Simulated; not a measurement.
# Timings for C7H6FS: r²SCAN, CCSD(T) and more

C7H6FS (SMILES C=C(F)c1cc[s+]cc1) has 15 atoms, and is taken here with a charge of +1 and with spin multiplicity 1. A run at the CCSD(T)/def2-SVP level (160 basis functions) took 64 s, on 4 threads of an Arm Neoverse V1.

Neighbour distances: C–S 1.70 Å, C–F 1.34 Å, C–C 1.34 to 1.46 Å, C–H 1.09 Å. Single points, run with an electronic-structure code. Each run used 4 threads of an Arm Neoverse V1.
- PBE0 (def2-SVPD, 238 functions; also forces): 9.0 s; energy −767.16498 hartree, HOMO–LUMO gap 4.00 eV
- MP2 (def2-TZVPP, 374 functions; 13 frozen orbitals): 15 s; energy −766.91168 hartree, correlation energy −1.49951 hartree
- CCSD(T) (def2-SVP, 160 functions; 13 frozen orbitals): 64 s; energy −766.16588 hartree, correlation energy −1.31810 hartree

No ratio to PBE0/def2-SVPD is drawn for MP2/def2-TZVPP or CCSD(T)/def2-SVP, since the runs differ in settings.

Another geometry was used too. Neighbour distances: C–S 1.70 Å, C–F 1.34 Å, C–C 1.34 to 1.45 Å, C–H 1.07 to 1.08 Å. Single point, run with an electronic-structure code. Settings: def2-SVP (160 functions); no search from other starts. r²SCAN-D4 took 2.5 s on 4 threads of an Arm Neoverse V1. Result: energy −767.47194 hartree.

The CCSD(T)/def2-SVP run was launched with `dft run input.yaml --threads 4 --pin off --max-ram 7830MiB --events-out events.jsonl --progress --plain --runs-dir runs`.

Times are wall-clock times, each measured once on a host shared with other jobs, which makes it rough. The times of the program are those of a development build of December 2026. Unless noted, its times include a search for a lower state from other starts. The results hold for the settings shown, and need not be converged.
